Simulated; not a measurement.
Timings for CH4BFSe: HF and r²SCAN

CH4BFSe (SMILES CB[Se]F) has 8 atoms, and is taken here as neutral and with spin multiplicity 1. A run at the r²SCAN-D4/def2-SVP level (94 basis functions) finished in 1.5 s, on 2 threads of an Arm Neoverse V1. Every run below took under ten seconds.

Neighbour distances include: Se–F 1.85 Å, B–Se 1.87 Å, B–C 1.57 Å, C–H 1.09 Å. Single points, computed with an electronic-structure code. Each one ran with 2 threads of an Arm Neoverse V1.

Method     Basis                    Energy (hartree)  Wall time  Notes
r²SCAN-D4  def2-SVP (94 functions)  −2566.24525       1.5 s      no search from other starts
HF         STO-3G (37 functions)    −2535.69235       0.16 s

No cost ratio is given, since the runs differ in settings.

The r²SCAN-D4/def2-SVP run was launched with:
    dft run input.yaml --threads 2 --pin off --max-ram 4350MiB --events-out events.jsonl --progress --plain --runs-dir runs

Times are wall-clock times, each measured once on a host shared with other jobs, which makes it rough. The program was a development build of December 2026, and later builds may differ in speed. Unless noted, its times include a search for a lower state from other starts. Results belong to these settings; their convergence is not shown here.
